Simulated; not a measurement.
# How long does CCSD(T) take for ZnAsNH6O?

ZnAsNH6O has 10 atoms, and is taken here as neutral and with spin multiplicity 1. A run at the CCSD(T)/def2-TZVPP level (258 basis functions) took 3.4 min, on 8 threads of an Arm Neoverse V2. Every run below took under five minutes.

Neighbour distances include: Zn–As 2.82 Å, Zn–O 1.80 Å, Zn–N 1.83 Å, As–H 1.51 to 1.52 Å. The geometry need not be a minimum. Single points, run with an electronic-structure code. Hardware for each run: 8 threads of an Arm Neoverse V2.

| Method | Basis | Energy (hartree) | Correlation energy (hartree) | HOMO–LUMO gap (eV) | Wall time | Notes |
| --- | --- | --- | --- | --- | --- | --- |
| LDA | def2-TZVPP (258 functions) | −4141.72668 | – | – | 1.1 s |  |
| PBE-D4 | def2-TZVPP (258 functions) | −4148.18266 | – | – | 1.6 s |  |
| B97M-V | def2-TZVPP (258 functions) | −4148.12995 | – | – | 7.0 s |  |
| r²SCAN-D4 | def2-TZVPP (258 functions) | −4148.84392 | – | – | 3.2 s |  |
| HF | STO-3G (52 functions) | −4097.58742 | – | – | 0.65 s |  |
| B3LYP-D4 | def2-TZVPP (258 functions) | −4149.04434 | – | – | 2.4 s |  |
| PBE0-D4 | def2-TZVPP (258 functions) | −4148.26738 | – | 6.31 | 2.9 s |  |
| ωB97M-V | def2-TZVPP (258 functions) | −4148.65081 | – | – | 6.5 s |  |
| B2PLYP | def2-TZVPP (258 functions) | −4148.18556 | – | – | 4.5 s | 20 frozen orbitals |
| MP2 | def2-QZVPP (483 functions) | −4146.59861 | −1.62870 | – | 17 s | 20 frozen orbitals |
| RPA@PBE | def2-TZVPP (258 functions) | −4146.62580 | −1.84097 | – | 4.2 s | 20 frozen orbitals |
| CCSD(T) | def2-TZVPP (258 functions) | −4146.16369 | −1.28925 | – | 3.4 min | 20 frozen orbitals |

At the same numerical settings on the same kind of machine, B2PLYP/def2-TZVPP took about 2.9 times as long as PBE-D4/def2-TZVPP, RPA@PBE/def2-TZVPP about 2.7 times and CCSD(T)/def2-TZVPP about 130 times. No ratio to PBE-D4/def2-TZVPP is drawn for MP2/def2-QZVPP, since the runs differ in settings.

The CCSD(T)/def2-TZVPP run was launched with `dft run in.yaml --threads 8 --pin off --events-out ev --progress --plain --max-ram 19148MiB`.

Times are wall-clock times, each measured once on a host shared with other jobs, which makes it rough. The times of the program are those of a development build of December 2026. Unless noted, its times include a search for a lower state from other starts. The results hold for the settings shown, and need not be converged.
